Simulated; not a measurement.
# The cost of calculations on ZrW2

The system is a crystal of composition ZrW2. A relaxation of cell and atoms at the r²SCAN level (6 atoms, 8×8×8 k mesh) took 85 s, on 1 thread of an Arm Neoverse V2. Every run below took under five minutes.

Starting cell: 6 atoms, space group Fd-3m, edges of 5.385 Å, angles of 60°, 18.40 Å³ per atom. Relaxations of cell and atoms, run with an electronic-structure code. Further output: fields on a grid. Settings: an 8×8×8 k mesh; no spin polarisation.
- PBE (plane waves to 420 eV with PAW): 58 s on 1 thread of an Arm Neoverse V1; relaxed volume 18.68 Å³/atom, no gap
- r²SCAN (plane waves to 500 eV with PAW): 85 s on 1 thread of an Arm Neoverse V2; relaxed volume 18.51 Å³/atom, no gap

No cost ratio is given, since the runs differ in hardware and settings.

The r²SCAN run was launched with `dft run input.yaml --threads 1 --pin off --max-ram 2560MiB --backend cpu --events-out ev --progress --plain --runs-dir out`.

Each time is the wall time of a single run on a host shared with other jobs, which makes it rough. The times of the program are those of a development build of December 2026. Results belong to these settings; their convergence is not shown here.
